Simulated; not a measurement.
The cost of calculations on Si3H7O

Si3H7O (SMILES [SiH2+]O[SiH2][SiH3]) has 11 atoms, and is taken here with a charge of +1 and with spin multiplicity 1. A run at the CCSD(T)/def2-SVP level (103 basis functions) needed 5.1 s, on 2 threads of an Arm Neoverse V2. Every run below took under ten seconds.

Neighbour distances: Si–Si 2.36 Å, Si–O 1.56 to 1.77 Å, Si–H 1.47 to 1.49 Å. Single points, run with an electronic-structure code. Each run used 2 threads of an Arm Neoverse V2.

Method   Basis                       Energy (hartree)  Correlation energy (hartree)  Wall time  Notes
MP2      def2-TZVPP (255 functions)  −946.18199        −0.57893                      5.7 s      16 frozen orbitals
CCSD(T)  def2-SVP (103 functions)    −945.72415        −0.53402                      5.1 s      16 frozen orbitals

No ratio is drawn from the two times, since the runs differ in settings.

Another geometry was used too. Neighbour distances: Si–Si 2.34 Å, Si–O 1.54 to 1.81 Å, Si–H 1.45 to 1.47 Å. Single point, computed with an electronic-structure code. Settings: def2-SVP (103 functions); no search from other starts. r²SCAN-D4 took 2.1 s on 2 threads of an Arm Neoverse V2. Result: energy −947.19959 hartree, HOMO–LUMO gap 3.44 eV.

The CCSD(T)/def2-SVP run was launched with:
    dft run input.yaml --threads 2 --pin off --max-ram 4350MiB --events-out events.jsonl --progress --plain --runs-dir runs

Each time is the wall time of a single run on a shared host, where other jobs can slow it. The times of the program are those of a development build of December 2026. Unless noted, its times include a search for a lower state from other starts. The results hold for the settings shown, and need not be converged.
